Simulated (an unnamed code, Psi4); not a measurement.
# How long does MP2 take for C2F2O?

C2F2O has 5 atoms, and is taken here with a charge of +1 and with spin multiplicity 2. A run at the MP2/def2-TZVPP level (155 basis functions) needed 12 s in the unnamed code, on 1 thread of an Intel Xeon at 2.5 GHz (Skylake/Cascade Lake).

Neighbour distances: C–F 1.34 Å, C–O 1.16 Å, C–C 1.31 Å. Single points, computed with Psi4 1.11. Settings: def2-SVPD (109 functions); unrestricted. Hardware for each run: 1 thread of an Intel Xeon Platinum 8488C (Sapphire Rapids).

| Method | Energy (hartree) | Correlation energy (hartree) | Notes |
| --- | --- | --- | --- |
| SVWN5 | −347.96350 | – |  |
| M06-L | −350.38137 | – |  |
| HF | −348.77468 | – |  |
| B3LYP | −350.41858 | – |  |
| BHLYP | −350.24809 | – |  |
| PBE0 | −350.06421 | – | also forces |
| MP2 | −349.57571 | −0.80102 | 5 frozen orbitals |

Another geometry was used too. Neighbour distances: C–F 1.26 Å, C–O 1.13 Å, C–C 1.40 Å. Single points, run with the unnamed code. Settings: unrestricted. Each run used 1 thread of an Intel Xeon at 2.5 GHz (Skylake/Cascade Lake).

| Method | Basis | Energy (hartree) | Correlation energy (hartree) | Wall time | Notes |
| --- | --- | --- | --- | --- | --- |
| PBE0 | def2-TZVPD (194 functions) | −350.48670 | – | 24 s | also forces |
| MP2 | def2-TZVPP (155 functions) | −350.20318 | −0.97863 | 12 s | 5 frozen orbitals |
| CCSD(T) | def2-SVP (70 functions) | −349.59170 | −0.80642 | 16 s | 5 frozen orbitals |

No ratio to PBE0/def2-TZVPD is drawn for MP2/def2-TZVPP or CCSD(T)/def2-SVP, since the runs differ in settings.

The MP2/def2-TZVPP run was launched with `dft run input.yaml --threads 1 --pin off --max-ram 2610MiB --events-out events.jsonl --progress --plain --runs-dir runs`.

Times are wall-clock times, each measured once on a shared host, where other jobs can slow it. The unnamed code was a development build of December 2026, and later builds may differ in speed. Unless noted, its times include a search for a lower state from other starts. Results belong to these settings; their convergence is not shown here.
